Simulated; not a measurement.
# C2H5ClFGe: results and run times by method

C2H5ClFGe (SMILES C[CH2][Ge+]([F])[Cl]) has 10 atoms, and is taken here with a charge of +1 and with spin multiplicity 1. A run at the CCSD(T)/def2-SVP level (117 basis functions) finished in 36 s, on 2 threads of an Intel Xeon at 2.5 GHz (Skylake/Cascade Lake). Every run below took under a minute.

Neighbour distances include: Ge–Cl 2.08 Å, Ge–F 1.70 Å, Ge–C 1.96 Å, C–C 1.52 Å. Single points, run with an electronic-structure code. Each run used 2 threads of an Intel Xeon at 2.5 GHz (Skylake/Cascade Lake).

| Method | Basis | Energy (hartree) | Correlation energy (hartree) | HOMO–LUMO gap (eV) | Wall time | Notes |
| --- | --- | --- | --- | --- | --- | --- |
| PBE0 | def2-TZVPD (259 functions) | −2715.52919 | – | 6.67 | 31 s | also forces |
| MP2 | def2-TZVPP (253 functions) | −2713.84915 | −1.01067 | – | 20 s | 17 frozen orbitals |
| CCSD(T) | def2-SVP (117 functions) | −2713.06776 | −0.87394 | – | 36 s | 17 frozen orbitals |

No ratio to PBE0/def2-TZVPD is drawn for MP2/def2-TZVPP or CCSD(T)/def2-SVP, since the runs differ in settings.

Another geometry was used too. Neighbour distances include: Ge–Cl 2.08 Å, Ge–F 1.75 Å, Ge–C 2.17 Å, C–C 1.49 Å. Single point, run with an electronic-structure code. Settings: def2-SVP (117 functions); no search from other starts. r²SCAN-D4 took 6.3 s on 2 threads of an Intel Xeon at 2.5 GHz (Skylake/Cascade Lake). Result: energy −2715.35991 hartree.

The CCSD(T)/def2-SVP run was launched with `dft run input.yaml --threads 2 --pin off --max-ram 4350MiB --events-out events.jsonl --progress --plain --runs-dir runs`.

Times are wall-clock times, each measured once on a host shared with other jobs, which makes it rough. The times of the program are those of a development build of December 2026. Unless noted, its times include a search for a lower state from other starts. The results hold for the settings shown, and need not be converged.
